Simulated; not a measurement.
Timings for Hg6Te3Br6: PBE, RPA@PBE and more

Hg6Te3Br6 has 15 atoms, and is taken here as neutral and with spin multiplicity 1. A run at the RPA@PBE/def2-SVP level (462 basis functions) needed 16 s, on one NVIDIA H100 GPU and 2 threads of an AMD EPYC 7R13 (Zen 3), building on an earlier run. Every run below took under a minute.

Neighbour distances: Hg–Te 2.67 to 3.29 Å, Hg–Br 2.46 to 2.53 Å. No bond of normal length joins Hg4Te2Br4 and Hg2TeBr2, which come within 3.36 Å. Single points, computed with an electronic-structure code. Settings: def2-SVP (462 functions); no search from other starts; core potential; started from an earlier run. Each one ran with one NVIDIA H100 GPU and 2 threads of an AMD EPYC 7R13 (Zen 3).

Method     Energy (hartree)  Correlation energy (hartree)  HOMO–LUMO gap (eV)  Dipole (D)  Wall time  Notes
PBE-D4     −17166.41765      –                             2.10                5.85        4.9 s      density fitting; also forces
r²SCAN-D4  −17169.19980      –                             2.43                –           6.0 s      density fitting
PBE0-D4    −17166.76926      –                             3.79                –           7.5 s      density fitting
MP2        −17153.14165      −3.99393                      –                   –           11 s       66 frozen orbitals
RPA@PBE    −17154.24023      −5.35955                      –                   –           16 s       66 frozen orbitals

No ratio to PBE-D4 is drawn for the higher levels, since the runs differ in settings.

The RPA@PBE run was launched with:
    dft run in.yaml --threads 2 --pin off --events-out ev --progress --plain --max-ram 32768MiB --backend cuda --devices 0, --max-vram 18GiB

Each time is the wall time of a single run on a host shared with other jobs, which makes it rough. Other jobs may have used the GPU too. The times of the program are those of a development build of December 2026. Results belong to these settings; their convergence is not shown here.
